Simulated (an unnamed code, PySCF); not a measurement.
# What MP2 cost for C4H4S2

C4H4S2 (SMILES Sc1ccsc1) has 10 atoms, and is taken here as neutral and with spin multiplicity 1. A run at the MP2/def2-TZVPP level (264 basis functions) needed 8.4 s in the unnamed code, on 2 threads of an Arm Neoverse V1.

Neighbour distances: C–S 1.70 to 1.76 Å, C–C 1.36 to 1.42 Å, S–H 1.34 Å, C–H 1.08 Å. NMR calculations, computed with PySCF 2.14.0 (with in-house routines). Settings: pcSseg-2 (286 functions); density fitting. Hardware for each run: 1 thread of an Arm Neoverse N1.

| Method | Mean C shielding (ppm) | Mean H shielding (ppm) | HOMO–LUMO gap (eV) | Notes |
| --- | --- | --- | --- | --- |
| KT3 | 57.5 | 25.36 | 4.15 |  |
| B97-2 | 50.0 | 25.25 | 5.72 |  |
| PBE0 | 47.8 | 25.08 | 6.00 | also field gradients |
| ωB97X-D | 45.6 | 25.18 | 9.52 |  |

At the same numerical settings on the same kind of machine, ωB97X-D took about as long as KT3. No ratio to KT3 is drawn for PBE0, since the runs differ in settings.

Another geometry was used too. Neighbour distances: C–S 1.73 to 1.78 Å, C–C 1.37 to 1.44 Å, S–H 1.35 Å, C–H 1.09 Å. Single points, run with the unnamed code. Each one ran with 2 threads of an Arm Neoverse V1.

| Method | Basis | Energy (hartree) | Correlation energy (hartree) | Wall time | Notes |
| --- | --- | --- | --- | --- | --- |
| MP2 | def2-TZVPP (264 functions) | −949.90351 | −0.98587 | 8.4 s | 14 frozen orbitals |
| CCSD(T) | def2-SVP (112 functions) | −949.33490 | −0.86788 | 12 s | 14 frozen orbitals |

No ratio is drawn from the two times, since the runs differ in settings.

Another geometry was used too. Neighbour distances: C–S 1.72 to 1.76 Å, C–C 1.35 to 1.42 Å, S–H 1.33 Å, C–H 1.07 to 1.08 Å. Single point, computed with the unnamed code. Settings: def2-SVP (112 functions); no search from other starts. r²SCAN-D4 took 2.5 s on 2 threads of an Arm Neoverse V1. Result: energy −950.69387 hartree.

The MP2/def2-TZVPP run was launched with `dft run input.yaml --threads 2 --pin off --max-ram 4350MiB --events-out events.jsonl --progress --plain --runs-dir runs`.

Times are wall-clock times, each measured once on a host shared with other jobs, which makes it rough. The times of the unnamed code are those of a development build of December 2026. Unless noted, its times include a search for a lower state from other starts. Results belong to these settings; their convergence is not shown here.
